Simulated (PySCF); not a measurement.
# Timings for C5H8BrF: KT3 and PBE0

C5H8BrF (SMILES C=CC(C)C(F)Br) has 15 atoms, and is taken here as neutral and with spin multiplicity 1. An NMR calculation at the PBE0/pcSseg-1 level (183 basis functions) needed 20 s in PySCF, on 1 thread of an AMD EPYC 7B13 (Zen 3). Every run below took under a minute.

Neighbour distances: C–Br 1.96 Å, C–F 1.36 Å, C–C 1.32 to 1.54 Å, C–H 1.08 to 1.10 Å. NMR calculation, run with PySCF 2.14.0 (with in-house routines). Settings: pcSseg-1 (183 functions); density fitting. PBE0 took 20 s on 1 thread of an AMD EPYC 7B13 (Zen 3). Result: mean C shielding 94.8 ppm, mean H shielding 27.92 ppm, HOMO–LUMO gap 7.48 eV.

Another geometry was used too. Neighbour distances: C–Br 1.96 Å, C–F 1.35 Å, C–C 1.32 to 1.53 Å, C–H 1.08 to 1.10 Å. NMR calculation, run with PySCF 2.14.0 (with in-house routines). Settings: def2-SVP (156 functions); density fitting. KT3 took 25 s on 1 thread of an AMD EPYC 7B13 (Zen 3). Result: mean C shielding 109.4 ppm, mean H shielding 28.17 ppm, HOMO–LUMO gap 5.55 eV.

Each time is the wall time of a single run on a shared host, where other jobs can slow it. Results belong to these settings; their convergence is not shown here.
